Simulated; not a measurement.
# How long does PBE0 take for CCl3NSi?

CCl3NSi has 6 atoms, and is taken here as neutral and with spin multiplicity 3, which need not be its ground state. A run at the PBE0-D4/def2-TZVP level (210 basis functions) needed 49 s, on 2 threads of an AMD EPYC 7R13 (Zen 3). Every run below took under five minutes.

Neighbour distances: Si–Cl 2.03 Å, Si–C 1.84 Å, C–N 1.16 Å. Single points, computed with an electronic-structure code. Settings: def2-TZVP (210 functions); unrestricted; no search from other starts. Each run used 2 threads of an AMD EPYC 7R13 (Zen 3).
- PBE-D4 (started from an earlier run): 25 s; energy −1762.16702 hartree
- r²SCAN-D4 (started from an earlier run): 77 s; energy −1762.81875 hartree
- PBE0-D4: 49 s; energy −1762.30201 hartree

No ratio to PBE-D4 is drawn for r²SCAN-D4 or PBE0-D4, because of different settings or a start from an earlier run.

The PBE0-D4 run was launched with `dft run in.yaml --threads 2 --pin off --events-out ev --progress --plain --max-ram 32768MiB --backend cpu`.

Each time is the wall time of a single run on a shared host, where other jobs can slow it. The program was a development build of December 2026, and later builds may differ in speed. The results hold for the settings shown, and need not be converged.
